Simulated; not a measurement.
# How long does MP2 take for Ta4N4?

Ta4N4 has 8 atoms, and is taken here as neutral and with spin multiplicity 1. A run at the MP2/def2-TZVP level (284 basis functions) took 75 s, on 4 threads of an Arm Neoverse V1, building on an earlier run.

Neighbour distances: Ta–Ta 2.37 to 4.00 Å, Ta–N 2.34 Å, N–N 1.14 Å. Single points, run with an electronic-structure code. Settings: def2-TZVP (284 functions); no search from other starts; core potential; started from an earlier run. Each one ran with 4 threads of an Arm Neoverse V1.

| Method | Energy (hartree) | Correlation energy (hartree) | HOMO–LUMO gap (eV) | Dipole (D) | Wall time | Notes |
| --- | --- | --- | --- | --- | --- | --- |
| PBE-D4 | −446.96143 | – | 0.93 | 2.17 | 8.5 s | also forces |
| r²SCAN-D4 | −446.99781 | – | 1.00 | – | 16 s |  |
| BHLYP-D4 | −446.27545 | – | 3.28 | – | 42 s |  |
| PBE0-D4 | −446.68462 | – | 2.17 | – | 17 s |  |
| r²SCANh-D4 | −446.87255 | – | 1.48 | – | 20 s |  |
| MP2 | −445.56916 | −2.57136 | – | – | 75 s | 4 frozen orbitals |

No ratio to PBE-D4 is drawn for the higher levels, since the runs differ in settings.

The MP2 run was launched with `dft run in.yaml --threads 4 --pin off --events-out ev --progress --plain --max-ram 4787MiB`.

Each time is the wall time of a single run on a shared host, where other jobs can slow it. The program was a development build of December 2026, and later builds may differ in speed. The results hold for the settings shown, and need not be converged.
